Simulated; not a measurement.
C4H4BrNS: results and run times by method

C4H4BrNS (SMILES Sc1cc[nH]c1Br) has 11 atoms, and is taken here as neutral and with spin multiplicity 1. A run at the CCSD(T)/def2-SVP level (140 basis functions) took 54 s, on 2 threads of an Arm Neoverse V2. Every run below took under a minute.

Neighbour distances include: C–Br 1.86 Å, C–S 1.76 Å, C–N 1.37 to 1.38 Å, C–C 1.38 to 1.43 Å. Single points, run with an electronic-structure code. Each run used 2 threads of an Arm Neoverse V2.

Method   Basis                       Energy (hartree)  Correlation energy (hartree)  HOMO–LUMO gap (eV)  Dipole (D)  Wall time  Notes
PBE0     def2-SVPD (200 functions)   −3180.67279       –                             6.21                3.06        9.9 s      also forces
MP2      def2-TZVPP (301 functions)  −3179.54931       −1.29254                      –                   –           16 s       19 frozen orbitals
CCSD(T)  def2-SVP (140 functions)    −3178.69935       −1.12729                      –                   –           54 s       19 frozen orbitals

No ratio to PBE0/def2-SVPD is drawn for MP2/def2-TZVPP or CCSD(T)/def2-SVP, since the runs differ in settings.

Another geometry was used too. Neighbour distances include: C–Br 1.88 Å, C–S 1.76 Å, C–N 1.36 Å, C–C 1.37 to 1.41 Å. Single point, computed with an electronic-structure code. Settings: def2-SVP (140 functions); no search from other starts. r²SCAN-D4 took 3.6 s on 2 threads of an Arm Neoverse V2. Result: energy −3181.17493 hartree, HOMO–LUMO gap 4.33 eV.

The CCSD(T)/def2-SVP run was launched with:
    dft run input.yaml --threads 2 --pin off --max-ram 5220MiB --events-out events.jsonl --progress --plain --runs-dir runs

Each time is the wall time of a single run on a shared host, where other jobs can slow it. The program was a development build of December 2026, and later builds may differ in speed. Unless noted, its times include a search for a lower state from other starts. The results hold for the settings shown, and need not be converged.
